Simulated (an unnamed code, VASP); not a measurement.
# LaScAs2 at 3 levels of theory: results, times and hardware

The system is a crystal of composition LaScAs2. A run at the HSE06 level (4 atoms, 4×4×4 k mesh) finished in 61 s in the unnamed code, on 4 threads of an Arm Neoverse N1.

Cell: 4 atoms, space group R-3m, edges of 7.126 Å, angles of 33.8°, 24.95 Å³ per atom. Single points with forces and stress, computed with the unnamed code. Settings: no spin polarisation.

| Method | Basis | k mesh | Gap (eV) | Pressure (GPa) | Largest force (eV/Å) | Wall time | Hardware | Notes |
| --- | --- | --- | --- | --- | --- | --- | --- | --- |
| PBE | PAW, 420 eV | 8×8×8 | none | 0.0 | 0.010 | 8.3 s | 2 threads, Arm Neoverse V2 | also bands on a path |
| r²SCAN | PAW, 500 eV | 6×6×6 | none | 0.0 | 0.000 | 10 s | 4 threads, Arm Neoverse N1 |  |
| HSE06 | PAW, 420 eV | 4×4×4 | none | −0.6 | 0.024 | 61 s | 4 threads, Arm Neoverse N1 |  |

No ratio to PBE is drawn for r²SCAN or HSE06, since the runs differ in hardware and settings.

Starting cell: 4 atoms, space group R-3m, edges of 7.120 Å, angles of 33.8°, 24.95 Å³ per atom. Relaxation of cell and atoms, computed with VASP 6.6.1. Settings: plane waves to 600 eV with PAW (As, La, Sc_sv); a 6×6×6 k mesh; no spin polarisation. r²SCAN result: relaxed volume 24.97 Å³/atom, no gap.

r²SCAN includes a first step with PBE.

The HSE06 run was launched with `dft run input.yaml --threads 4 --pin off --max-ram 3686MiB --backend cpu --events-out ev --progress --plain --runs-dir out`.

Each time is the wall time of a single run on a host shared with other jobs, which makes it rough. The times of the unnamed code are those of a development build of December 2026. Results belong to these settings; their convergence is not shown here.
